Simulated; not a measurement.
# What PBE and r²SCAN cost for WSnO3

The system is a crystal of composition WSnO3. A run at the r²SCAN level (5 atoms, 10×8×6 k mesh) needed 23 s, on 1 thread of an Intel Xeon Platinum 8488C (Sapphire Rapids).

Cell: 5 atoms, space group Pmmm, edges of 2.903, 3.829 and 6.086 Å, angles of 90°, 13.53 Å³ per atom. Single points with forces and stress, computed with an electronic-structure code. Settings: a 10×8×6 k mesh; no spin polarisation. Hardware for each run: 1 thread of an Intel Xeon Platinum 8488C (Sapphire Rapids).

| Method | Basis | Gap (eV) | Pressure (GPa) | Largest force (eV/Å) | Wall time | Notes |
| --- | --- | --- | --- | --- | --- | --- |
| PBE | PAW, 420 eV | none | 0.0 | 0.000 | 93 s | also bands on a path, DOS, Bader charges, populations and fields on a grid |
| r²SCAN | PAW, 500 eV | none | −5.2 | 0.053 | 23 s |  |

No ratio is drawn from the two times, since the runs differ in settings.

The r²SCAN run was launched with `dft run input.yaml --threads 1 --pin off --max-ram 2560MiB --backend cpu --events-out ev --progress --plain --runs-dir out`.

Each time is the wall time of a single run on a host shared with other jobs, which makes it rough. The program was a development build of December 2026, and later builds may differ in speed. Results belong to these settings; their convergence is not shown here.
